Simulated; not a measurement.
# Timings for C5H9NSe: r²SCAN, CCSD(T) and more

C5H9NSe (SMILES C[Se]CCCC#N) has 16 atoms, and is taken here as neutral and with spin multiplicity 1. A run at the CCSD(T)/def2-SVP level (161 basis functions) took 53 s, on 4 threads of an Arm Neoverse V2. Every run below took under a minute.

Neighbour distances: C–Se 1.95 to 1.97 Å, C–N 1.16 Å, C–C 1.46 to 1.54 Å, C–H 1.10 to 1.11 Å. Single points, run with an electronic-structure code. Each run used 4 threads of an Arm Neoverse V2.
- MP2 (def2-TZVPP, 360 functions; 15 frozen orbitals): 11 s; energy −2650.26703 hartree, correlation energy −1.31240 hartree
- CCSD(T) (def2-SVP, 161 functions; 15 frozen orbitals): 53 s; energy −2649.56174 hartree, correlation energy −1.18555 hartree

No cost ratio is given, since the runs differ in settings.

Another geometry was used too. Neighbour distances: C–Se 1.95 to 1.98 Å, C–N 1.14 Å, C–C 1.44 to 1.53 Å, C–H 1.09 to 1.10 Å. Single point, computed with an electronic-structure code. Settings: def2-SVP (161 functions); no search from other starts. r²SCAN-D4 took 2.2 s on 4 threads of an Arm Neoverse V2. Result: energy −2651.59874 hartree.

The CCSD(T)/def2-SVP run was launched with `dft run input.yaml --threads 4 --pin off --max-ram 7830MiB --events-out events.jsonl --progress --plain --runs-dir runs`.

Times are wall-clock times, each measured once on a host shared with other jobs, which makes it rough. The times of the program are those of a development build of December 2026. Unless noted, its times include a search for a lower state from other starts. Results belong to these settings; their convergence is not shown here.
